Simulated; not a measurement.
# BH3SO at 6 levels of theory: results, times and hardware

BH3SO (SMILES BSO) has 6 atoms, and is taken here as neutral and with spin multiplicity 1. A run at the CCSD(T)/def2-TZVPP level (146 basis functions) needed 12 s, on 2 threads of an Arm Neoverse V2. Every run below took under a minute.

Neighbour distances: S–O 1.66 Å, B–S 1.74 Å, O–H 0.96 Å, B–H 1.19 Å. Single points, run with an electronic-structure code. Settings: def2-TZVPP (146 functions). Each one ran with 2 threads of an Arm Neoverse V2.

| Method | Energy (hartree) | Correlation energy (hartree) | HOMO–LUMO gap (eV) | Wall time | Notes |
| --- | --- | --- | --- | --- | --- |
| PBE-D4 | −499.82096 | – | – | 1.1 s |  |
| r²SCAN-D4 | −500.02847 | – | – | 2.3 s |  |
| B3LYP-D4 | −500.14252 | – | – | 1.4 s |  |
| PBE0-D4 | −499.85601 | – | 6.79 | 1.4 s |  |
| ωB97M-V | −500.04897 | – | – | 4.1 s |  |
| CCSD(T) | −499.43750 | −0.57386 | – | 12 s | 7 frozen orbitals |

At the same numerical settings on the same kind of machine, r²SCAN-D4 took about 2.1 times as long as PBE-D4, ωB97M-V about 3.7 times and CCSD(T) about 11 times.

The CCSD(T) run was launched with `dft run in.yaml --threads 2 --pin off --events-out ev --progress --plain --max-ram 4352MiB`.

Times are wall-clock times, each measured once on a host shared with other jobs, which makes it rough. The times of the program are those of a development build of December 2026. Unless noted, its times include a search for a lower state from other starts. Results belong to these settings; their convergence is not shown here.
